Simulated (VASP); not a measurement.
# The cost of calculations on BaTiO3

The system is a slab of composition BaTiO3. A run at the r²SCAN level (5 atoms, 5×5×1 shifted k mesh) finished in 11 min in VASP, with 1 MPI rank on an Intel Xeon.

Cell: 5 atoms, edges of 3.994, 4.075 and 18.964 Å, angles of 90°, 90° and 87.9°. Single points with forces and stress, run with VASP 6.6.1. Settings: a 5×5×1 shifted k mesh. Each one ran with 1 MPI rank on an Intel Xeon.

| Method | Basis | Gap (eV) | Largest force (eV/Å) | Wall time | Notes |
| --- | --- | --- | --- | --- | --- |
| PBE+U | PAW (Ba_sv, O, Ti_sv), 520 eV | 1.93 | 1.202 | 7.0 min | U = 4.02 eV on Ti; spin-polarised; also populations |
| r²SCAN | PAW (Ba_sv, O, Ti_sv), 580 eV | 2.37 | 1.447 | 11 min | no spin polarisation |

No cost ratio is given, since the runs differ in settings. The forces show that the atoms are well away from equilibrium. The time of r²SCAN includes a first step with PBE, which took 3.9 min.

Each step of the r²SCAN run was launched with `mpirun -np 1 vasp_std > vasp.out`.

Each time is the wall time of a single run on a host shared with other jobs, which makes it rough. Gaps lie between the cell's highest filled and lowest empty level on the k mesh. The results hold for the settings shown, and need not be converged.
